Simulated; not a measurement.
# The cost of calculations on CaMg14ZnO16

The system is a periodic cell of composition CaMg14ZnO16. A run at the r²SCAN level (32 atoms, 5×3×3 k mesh) needed 3.1 min, on 1 thread of an Intel Xeon Platinum 8488C (Sapphire Rapids). Every run below took under five minutes.

Cell: 32 atoms, space group Pmmm, edges of 4.331, 8.583 and 8.613 Å, angles of 90°, 10.00 Å³ per atom. Single points with forces, stress, populations, fields on a grid and field gradients, run with an electronic-structure code. Settings: a 5×3×3 k mesh; no spin polarisation. Each one ran with 1 thread of an Intel Xeon Platinum 8488C (Sapphire Rapids).
- PBE (plane waves to 420 eV with PAW): 99 s; gap 3.46 eV, pressure −0.3 GPa, largest force 0.047 eV/Å
- r²SCAN (plane waves to 500 eV with PAW): 3.1 min; gap 4.23 eV, pressure −5.5 GPa, largest force 0.192 eV/Å

No ratio is drawn from the two times, since the runs differ in settings. A busy host probably lengthened the runs of PBE and r²SCAN.

The r²SCAN run was launched with `dft run input.yaml --threads 1 --pin off --max-ram 2560MiB --backend cpu --events-out ev --progress --plain --runs-dir out`.

Each time is the wall time of a single run on a shared host, where other jobs can slow it. The program was a development build of December 2026, and later builds may differ in speed. Gaps are read on the k mesh, which can miss the band edges. Results belong to these settings; their convergence is not shown here.
